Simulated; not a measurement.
What PBE and CCSDT(Q) cost for MoOCl

MoOCl has 3 atoms, and is taken here as neutral and with spin multiplicity 4, which need not be its ground state. A run at the CCSDT(Q)/def2-SVP level (63 basis functions) needed 20 s, on one NVIDIA H100 GPU and 2 threads of an AMD EPYC 7R13 (Zen 3). Every run below took under a minute.

Neighbour distances: Mo–Cl 2.34 Å, Mo–O 1.67 Å. Single points, computed with an electronic-structure code. Settings: def2-SVP (63 functions); core potential.

Method    Energy (hartree)  Correlation energy (hartree)  Dipole (D)  Wall time  Hardware                                            Notes
PBE       −603.21622        –                             –           1.6 s      1 thread, AMD EPYC 7R13 (Zen 3)                     unrestricted
r²SCAN    −603.42504        –                             0.26        4.0 s      1 thread, AMD EPYC 7R13 (Zen 3)                     unrestricted; also forces
HF        −601.73784        –                             –           2.5 s      1 thread, AMD EPYC 7R13 (Zen 3)                     unrestricted
B3LYP     −603.47875        –                             –           2.6 s      1 thread, AMD EPYC 7R13 (Zen 3)                     unrestricted
HSE06     −603.19067        –                             –           3.0 s      1 thread, AMD EPYC 7R13 (Zen 3)                     unrestricted
ωB97M-V   −603.30388        –                             0.17        12 s       1 thread, AMD EPYC 7R13 (Zen 3)                     unrestricted; also forces
B2PLYP    −603.05207        –                             –           4.2 s      1 thread, AMD EPYC 7R13 (Zen 3)                     10 frozen orbitals; unrestricted
RPA@PBE   −602.38919        −0.70924                      –           2.5 s      1 thread, AMD EPYC 7R13 (Zen 3)                     10 frozen orbitals; unrestricted
CCSD(T)   −602.21543        −0.49363                      –           29 s       1 thread, AMD EPYC 7R13 (Zen 3)                     10 frozen orbitals; restricted open-shell; also forces
CCSDT(Q)  −602.22091        −0.48306                      –           20 s       1 × NVIDIA H100 + 2 threads, AMD EPYC 7R13 (Zen 3)  10 frozen orbitals; unrestricted

No ratio to PBE is drawn for the higher levels, because of different hardware or settings or searches for a lower state. ⟨S²⟩ of the unrestricted determinant reaches 4.09, against 3.75 for a pure spin state. The T1 diagnostic reaches 0.050, so coupled cluster is less dependable here than usual.

The CCSDT(Q) run was launched with:
    dft run in.yaml --threads 2 --pin off --events-out ev --progress --plain --max-ram 24576MiB --backend cuda --devices 0, --max-vram 18GiB

Each time is the wall time of a single run on a host shared with other jobs, which makes it rough. Other jobs may have used the GPU too. The times of the program are those of a development build of December 2026. Unless noted, its times include a search for a lower state from other starts. Results belong to these settings; their convergence is not shown here.
